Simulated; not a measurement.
# Timings for BSiH5: PBE, CCSDT(Q) and more

BSiH5 has 7 atoms, and is taken here as neutral and with spin multiplicity 1. A run at the CCSDT(Q)/cc-pVDZ level (57 basis functions) took 24 s, on 1 thread of an Arm Neoverse V1.

Neighbour distances: Si–H 1.53 to 1.65 Å, B–H 1.19 Å. No bond of normal length joins BH2 and SiH3, which come within 1.71 Å. The geometry need not be a minimum. Single points, run with an electronic-structure code. Settings: cc-pVDZ (57 functions). Each run used 1 thread of an Arm Neoverse V1.

| Method | Energy (hartree) | Correlation energy (hartree) | Wall time | Notes |
| --- | --- | --- | --- | --- |
| PBE | −316.95362 | – | 17 s | unrestricted |
| revPBE | −317.09926 | – | 13 s | unrestricted |
| r²SCAN | −317.10731 | – | 14 s | unrestricted |
| HF | −316.35130 | – | 1.2 s | unrestricted |
| B3LYP | −317.19283 | – | 4.3 s | unrestricted |
| PBE0 | −316.99059 | – | 4.0 s | unrestricted |
| ωB97M-V | −317.09181 | – | 26 s | unrestricted |
| B2PLYP | −316.98398 | – | 7.5 s | 6 frozen orbitals; unrestricted |
| MP2 | −316.53135 | −0.19970 | 0.72 s | 6 frozen orbitals; also forces |
| RPA@PBE | −316.73937 | −0.42976 | 22 s | 6 frozen orbitals; unrestricted |
| SC-NEVPT2(2,2) | −316.54229 | – | 0.87 s | frozen core |
| CCSD(T) | −316.58888 | −0.23758 | 8.0 s | 6 frozen orbitals; unrestricted |
| CCSDT(Q) | −316.59459 | −0.26294 | 24 s | 6 frozen orbitals |

No ratio to PBE is drawn for the higher levels, because of different settings or searches for a lower state. ⟨S²⟩ of the unrestricted determinant reaches 0.79, against 0.00 for a pure spin state. The T1 diagnostic reaches 0.063, so coupled cluster is less dependable here than usual.

The CCSDT(Q) run was launched with `dft run in.yaml --threads 1 --pin off --events-out ev --progress --plain --max-ram 2393MiB`.

Each time is the wall time of a single run on a host shared with other jobs, which makes it rough. The program was a development build of December 2026, and later builds may differ in speed. Unless noted, its times include a search for a lower state from other starts. The results hold for the settings shown, and need not be converged.
